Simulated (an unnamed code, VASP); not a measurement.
# The cost of calculations on FeAl3N4

The system is a crystal of composition FeAl3N4. A relaxation of cell and atoms at the r²SCAN level (8 atoms, 6×6×6 k mesh) took 87 s in the unnamed code, on 2 threads of an Arm Neoverse V2.

Starting cell: 8 atoms, space group P-43m, edges of 4.438 Å, angles of 90°, 10.92 Å³ per atom. Relaxation of cell and atoms, computed with the unnamed code. Further output: populations. Settings: plane waves to 500 eV with PAW; a 6×6×6 k mesh; spin-polarised. r²SCAN took 87 s on 2 threads of an Arm Neoverse V2. Result: relaxed volume 10.74 Å³/atom, gap 1.47 eV, net moment 5.00 μB.

Another cell: 8 atoms, space group P-43m, edges of 4.409 Å, angles of 90°, 10.71 Å³ per atom. Single point with forces, stress and populations, computed with VASP 6.6.1. Settings: plane waves to 600 eV with PAW (Al, Fe, N); an 8×8×8 k mesh; spin-polarised; PBEsol. Result: gap 0.37 eV, pressure −0.1 GPa, largest force 0.042 eV/Å, net moment 5.00 μB.

The r²SCAN run was launched with `dft run input.yaml --threads 2 --pin off --max-ram 5120MiB --backend cpu --events-out ev --progress --plain --runs-dir out`.

Each time is the wall time of a single run on a shared host, where other jobs can slow it. The unnamed code was a development build of December 2026, and later builds may differ in speed. With spin, its times can include a search for a lower state. Gaps are read on the k mesh, which can miss the band edges. Some runs may not have reached the lowest state. Results belong to these settings; their convergence is not shown here.
